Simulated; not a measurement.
# What PBE and PBE0 cost for Tl2O

The system is a crystal of composition Tl2O. A run at the PBE0 level (6 atoms, 4×4×4 k mesh) took 2.2 min, on 2 threads of an Intel Xeon Platinum 8259CL (Cascade Lake). Every run below took under ten minutes.

Starting cell: 6 atoms, space group R-3m, edges of 12.776 Å, angles of 15.8°, 22.51 Å³ per atom. Relaxations of cell and atoms, run with an electronic-structure code. Settings: no spin polarisation.
- PBE (plane waves to 420 eV with PAW (an earlier set); 6×6×6 mesh): 62 s on 2 threads of an Intel Xeon Platinum 8259CL (Cascade Lake); relaxed volume 25.11 Å³/atom, gap 0.59 eV
- PBEsol (plane waves to 420 eV with PAW (an earlier set); 6×6×6 mesh): 42 s on 2 threads of an Intel Xeon Platinum 8259CL (Cascade Lake); relaxed volume 22.33 Å³/atom, gap 0.38 eV
- r²SCAN (plane waves to 500 eV with PAW; 9×9×9 mesh; also fields on a grid): 8.6 min on 1 thread of an Arm Neoverse V2; relaxed volume 23.82 Å³/atom, gap 0.96 eV

No ratio to PBE is drawn for r²SCAN, since the runs differ in hardware and settings.

Another cell: 6 atoms, space group R-3m, edges of 12.720 Å, angles of 15.9°, 22.33 Å³ per atom. Single points with forces, stress, DOS, Bader charges, populations and fields on a grid, computed with an electronic-structure code. Settings: plane waves to 420 eV with PAW (an earlier set); no spin polarisation. Each one ran with 2 threads of an Intel Xeon Platinum 8259CL (Cascade Lake).
- PBEsol (8×8×8 mesh; also bands on a path): 48 s; gap 0.38 eV, pressure 0.0 GPa, largest force 0.007 eV/Å
- PBE0 (4×4×4 mesh): 2.2 min; gap 1.67 eV, pressure 1.9 GPa, largest force 0.054 eV/Å

No ratio is drawn from the two times, since the runs differ in settings.

The PBE0 run was launched with `dft run input.yaml --threads 2 --pin off --max-ram 5632MiB --backend cpu --events-out ev --progress --plain --runs-dir out`.

Each time is the wall time of a single run on a host shared with other jobs, which makes it rough. The times of the program are those of a development build of December 2026. Gaps are read on the k mesh, which can miss the band edges. The results hold for the settings shown, and need not be converged.
